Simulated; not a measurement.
# CH7FSSi2: results and run times by method

CH7FSSi2 (SMILES C[SiH](F)[SiH2]S) has 12 atoms, and is taken here as neutral and with spin multiplicity 1. A run at the CCSD(T)/def2-TZVPP level (286 basis functions) needed 2.5 min, on 4 threads of an Intel Xeon Platinum 8259CL (Cascade Lake). Every run below took under five minutes.

Neighbour distances include: Si–S 2.14 Å, Si–Si 2.35 Å, Si–F 1.61 Å, Si–C 1.86 Å. Single points, run with an electronic-structure code. Hardware for each run: 4 threads of an Intel Xeon Platinum 8259CL (Cascade Lake).

| Method | Basis | Energy (hartree) | Correlation energy (hartree) | HOMO–LUMO gap (eV) | Dipole (D) | Wall time | Notes |
| --- | --- | --- | --- | --- | --- | --- | --- |
| PBE-D4 | def2-TZVPP (286 functions) | −1118.91101 | – | 4.92 | 1.70 | 3.2 s | also forces |
| r²SCAN-D4 | def2-TZVPP (286 functions) | −1119.38930 | – | 5.51 | 1.76 | 5.5 s | also forces |
| B3LYP-D4 | def2-TZVPP (286 functions) | −1119.61575 | – | 6.56 | 1.79 | 7.0 s | also forces |
| PBE0-D4 | def2-TZVPP (286 functions) | −1119.01193 | – | 7.00 | – | 4.3 s |  |
| ωB97X-V | def2-TZVPP (286 functions) | −1119.33768 | – | 11.41 | – | 9.5 s |  |
| B2PLYP | def2-TZVPP (286 functions) | −1119.06905 | – | – | – | 7.0 s | 17 frozen orbitals |
| MP2 | def2-QZVPP (534 functions) | −1117.93733 | −0.92065 | – | – | 28 s | 17 frozen orbitals |
| CCSD(T) | def2-TZVPP (286 functions) | −1117.92681 | −0.94627 | – | – | 2.5 min | 17 frozen orbitals |

At the same numerical settings on the same kind of machine, r²SCAN-D4/def2-TZVPP took about 1.7 times as long as PBE-D4/def2-TZVPP, and B3LYP-D4/def2-TZVPP about 2.2 times. No ratio to PBE-D4/def2-TZVPP is drawn for the other higher levels, since the runs differ in settings.

The CCSD(T)/def2-TZVPP run was launched with `dft run in.yaml --threads 4 --pin off --events-out ev --progress --plain --max-ram 10444MiB`.

Each time is the wall time of a single run on a shared host, where other jobs can slow it. The program was a development build of December 2026, and later builds may differ in speed. Unless noted, its times include a search for a lower state from other starts. The results hold for the settings shown, and need not be converged.
